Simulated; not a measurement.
# What revPBE and PBE0 cost for AlH2SeF3

AlH2SeF3 has 7 atoms, and is taken here with a charge of −1 and with spin multiplicity 2. A run at the PBE0/def2-TZVPD level (238 basis functions) took 12 s, on 2 threads of an Arm Neoverse V1. Every run below took under a minute.

Neighbour distances: Al–Se 2.59 Å, Al–F 1.66 Å, Se–H 1.47 Å. Single point, run with an electronic-structure code. Settings: def2-TZVPD (238 functions); unrestricted; no search from other starts. PBE0 took 12 s on 2 threads of an Arm Neoverse V1. Result: energy −2944.42797 hartree.

Another geometry was used too. Neighbour distances: Al–Se 2.59 Å, Al–F 1.65 Å, Se–H 1.47 Å. Single point, run with an electronic-structure code. Settings: def2-mTZVP (121 functions); unrestricted; density fitting. revPBE-D3(BJ)-ATM took 6.0 s on 4 threads of an Arm Neoverse V1. Result: energy −2944.70631 hartree.

The PBE0/def2-TZVPD run was launched with `dft run input.yaml --threads 2 --pin off --max-ram 5220MiB --events-out events.jsonl --progress --plain --runs-dir runs`.

Each time is the wall time of a single run on a shared host, where other jobs can slow it. The program was a development build of December 2026, and later builds may differ in speed. Unless noted, its times include a search for a lower state from other starts. Results belong to these settings; their convergence is not shown here.
